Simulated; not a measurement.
# Timings for LiSiH3O2: PBE, CCSD(T) and more

LiSiH3O2 has 7 atoms, and is taken here as neutral and with spin multiplicity 1. A run at the CCSD(T)/def2-TZVPP level (165 basis functions) took 26 s, on 2 threads of an Arm Neoverse V2.

Neighbour distances include: Si–O 1.80 Å, Li–Si 2.36 Å, Li–O 1.85 Å, Si–H 1.56 Å. Single points, computed with an electronic-structure code. Settings: def2-TZVPP (165 functions). Hardware for each run: 2 threads of an Arm Neoverse V2.
- PBE-D4: 1.6 s; energy −449.11487 hartree
- r²SCAN-D4: 3.2 s; energy −449.33841 hartree
- B3LYP-D4: 2.0 s; energy −449.48390 hartree
- PBE0-D4: 2.0 s; energy −449.14329 hartree, HOMO–LUMO gap 4.46 eV
- ωB97M-V: 7.5 s; energy −449.37506 hartree
- CCSD(T) (7 frozen orbitals): 26 s; energy −448.72886 hartree, correlation energy −0.70032 hartree

At the same numerical settings on the same kind of machine, r²SCAN-D4 took about 1.9 times as long as PBE-D4, ωB97M-V about 4.6 times and CCSD(T) about 16 times.

The CCSD(T) run was launched with `dft run in.yaml --threads 2 --pin off --events-out ev --progress --plain --max-ram 4352MiB`.

Times are wall-clock times, each measured once on a host shared with other jobs, which makes it rough. The times of the program are those of a development build of December 2026. Unless noted, its times include a search for a lower state from other starts. The results hold for the settings shown, and need not be converged.
